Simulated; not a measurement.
# Timings for B3AsP2: PBE, HSE06 and more

The system is a crystal of composition B3AsP2. A run at the HSE06 level (6 atoms, 6×6×2 k mesh) finished in 36 s, on 4 threads of an Arm Neoverse V2. Every run below took under a minute.

Cell: 6 atoms, space group P3m1, edges of 3.267, 3.267 and 8.004 Å, angles of 90°, 90° and 120°, 12.33 Å³ per atom. Single points with forces, stress and bands on a path, run with an electronic-structure code. Settings: no spin polarisation. Each one ran with 4 threads of an Arm Neoverse V2.

| Method | Basis | k mesh | Gap (eV) | Pressure (GPa) | Largest force (eV/Å) | Wall time |
| --- | --- | --- | --- | --- | --- | --- |
| PBE | PAW, 420 eV | 12×12×4 | 1.12 | 1.6 | 0.079 | 4.6 s |
| r²SCAN | PAW, 500 eV | 12×12×4 | 1.30 | 0.0 | 0.003 | 7.4 s |
| HSE06 | PAW, 420 eV | 6×6×2 | 1.91 | −1.3 | 0.024 | 36 s |
| PBE0 | PAW, 420 eV | 6×6×2 | 2.60 | −1.4 | 0.026 | 35 s |

No ratio to PBE is drawn for r²SCAN, HSE06 or PBE0, since the runs differ in settings.

Starting cell: 6 atoms, space group P3m1, edges of 3.278, 3.278 and 8.032 Å, angles of 90°, 90° and 120°, 12.46 Å³ per atom. Relaxation of cell and atoms, computed with an electronic-structure code. Settings: plane waves to 500 eV with PAW; a 12×12×4 k mesh; no spin polarisation. r²SCAN took 22 s on 4 threads of an Arm Neoverse V2. Result: relaxed volume 12.33 Å³/atom, gap 1.30 eV.

The HSE06 run was launched with `dft run input.yaml --threads 4 --pin off --max-ram 6451MiB --backend cpu --events-out ev --progress --plain --runs-dir out`.

Each time is the wall time of a single run on a host shared with other jobs, which makes it rough. The times of the program are those of a development build of December 2026. Gaps are read on the k mesh, which can miss the band edges. The results hold for the settings shown, and need not be converged.
